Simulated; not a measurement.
# Timings for AlSiPH7: r²SCAN, MP2 and more

AlSiPH7 (SMILES [SiH2][AlH2-][PH3+]) has 10 atoms, and is taken here as neutral and with spin multiplicity 2. A run at the MP2/def2-TZVPP level (224 basis functions) took 9.3 s, on 2 threads of an Intel Xeon Platinum 8259CL (Cascade Lake).

Neighbour distances include: Al–P 2.57 Å, Al–Si 2.44 Å, P–H 1.43 to 1.44 Å, Si–H 1.51 Å. Single points, run with an electronic-structure code. Settings: unrestricted. Each one ran with 2 threads of an Intel Xeon Platinum 8259CL (Cascade Lake).
- MP2 (def2-TZVPP, 224 functions; 15 frozen orbitals): 9.3 s; energy −876.00888 hartree, correlation energy −0.36875 hartree
- CCSD(T) (def2-SVP, 89 functions; 15 frozen orbitals): 9.9 s; energy −875.70079 hartree, correlation energy −0.36705 hartree

No ratio is drawn from the two times, since the runs differ in settings.

Another geometry was used too. Neighbour distances include: Al–P 2.51 Å, Al–Si 2.40 Å, P–H 1.38 to 1.40 Å, Si–H 1.48 to 1.49 Å. Single point, run with an electronic-structure code. Settings: def2-SVP (89 functions); unrestricted; no search from other starts. r²SCAN-D4 took 3.9 s on 2 threads of an Intel Xeon Platinum 8259CL (Cascade Lake). Result: energy −877.05038 hartree.

The MP2/def2-TZVPP run was launched with `dft run input.yaml --threads 2 --pin off --max-ram 4350MiB --events-out events.jsonl --progress --plain --runs-dir runs`.

Times are wall-clock times, each measured once on a shared host, where other jobs can slow it. The times of the program are those of a development build of December 2026. Unless noted, its times include a search for a lower state from other starts. The results hold for the settings shown, and need not be converged.
